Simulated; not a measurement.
# The cost of calculations on Ba2HfS4

The system is a crystal of composition Ba2HfS4. A relaxation of cell and atoms at the r²SCAN+rVV10 level (7 atoms, 4×4×4 k mesh) needed 2.5 min, on 2 threads of an AMD EPYC 7R13 (Zen 3).

Starting cell: 7 atoms, space group I-42m, edges of 7.334 Å, angles of 119.5°, 119.5° and 90.8°, 40.13 Å³ per atom. Relaxation of cell and atoms, computed with an electronic-structure code. Settings: plane waves to 500 eV with PAW; a 4×4×4 k mesh; no spin polarisation. r²SCAN+rVV10 took 2.5 min on 2 threads of an AMD EPYC 7R13 (Zen 3). Result: relaxed volume 39.98 Å³/atom, gap 3.40 eV.

Starting cell: 14 atoms, space group P1, edges of 7.439, 14.722 and 7.259 Å, angles of 119.1°, 119.9° and 91.6°, 40.17 Å³ per atom. Relaxation of cell and atoms, computed with an electronic-structure code. Settings: plane waves to 420 eV with PAW; a 4×4×4 k mesh; no spin polarisation. PBEsol took 11 min on one NVIDIA H100 GPU and 2 threads of an AMD EPYC 7R13 (Zen 3). Result: relaxed volume 31.58 Å³/atom, gap 2.39 eV.

The r²SCAN+rVV10 run was launched with `dft run input.yaml --threads 2 --pin off --max-ram 29491MiB --backend cpu --events-out ev --progress --plain --runs-dir out`.

Each time is the wall time of a single run on a host shared with other jobs, which makes it rough. Other jobs may have used the GPU too. The times of the program are those of a development build of December 2026. Gaps are read on the k mesh, which can miss the band edges. Results belong to these settings; their convergence is not shown here.
